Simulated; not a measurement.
How long does r²SCAN take for C4H4FNO?

C4H4FNO (SMILES Cc1conc1F) has 11 atoms, and is taken here as neutral and with spin multiplicity 1. A run at the r²SCAN-D4/def2-SVP level (118 basis functions) finished in 1.9 s, on 2 threads of an Intel Xeon at 2.7 GHz. Every run below took under ten seconds.

Neighbour distances include: C–F 1.32 Å, N–O 1.35 Å, C–O 1.34 Å, C–N 1.30 Å. Single points, run with an electronic-structure code. Hardware for each run: 2 threads of an Intel Xeon at 2.7 GHz.

Method     Basis                     Energy (hartree)  Wall time  Notes
r²SCAN-D4  def2-SVP (118 functions)  −384.10136        1.9 s      no search from other starts
HF         STO-3G (39 functions)     −377.52964        0.29 s

No cost ratio is given, since the runs differ in settings.

The r²SCAN-D4/def2-SVP run was launched with:
    dft run input.yaml --threads 2 --pin off --max-ram 4350MiB --events-out events.jsonl --progress --plain --runs-dir runs

Each time is the wall time of a single run on a host shared with other jobs, which makes it rough. The times of the program are those of a development build of December 2026. Unless noted, its times include a search for a lower state from other starts. The results hold for the settings shown, and need not be converged.
